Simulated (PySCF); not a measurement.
C2H2F3S at 3 levels of theory: results, times and hardware

C2H2F3S (SMILES C=[S+]C(F)(F)F) has 8 atoms, and is taken here with a charge of +1 and with spin multiplicity 1. A run at the ωB97X-D3(BJ)/def2-TZVP level (204 basis functions) took 8.8 s in PySCF, on 1 thread of an Intel Xeon Platinum 8488C (Sapphire Rapids).

Neighbour distances: C–S 1.61 to 1.93 Å, C–F 1.30 Å, C–H 1.10 Å. Single points, run with PySCF 2.14.0 (with in-house routines). Settings: density fitting. Each one ran with 1 thread of an Intel Xeon Platinum 8488C (Sapphire Rapids).

Method        Basis                      Energy (hartree)  HOMO–LUMO gap (eV)  Wall time
M06-L         cc-pVTZ (212 functions)    −774.88095        4.30                25 s
HF            def2-SVPD (152 functions)  −772.01192        13.48               1.5 s
ωB97X-D3(BJ)  def2-TZVP (204 functions)  −775.02606        11.00               8.8 s

No ratio to M06-L/cc-pVTZ is drawn for ωB97X-D3(BJ)/def2-TZVP, since the runs differ in settings.

Each time is the wall time of a single run on a host shared with other jobs, which makes it rough. The results hold for the settings shown, and need not be converged.
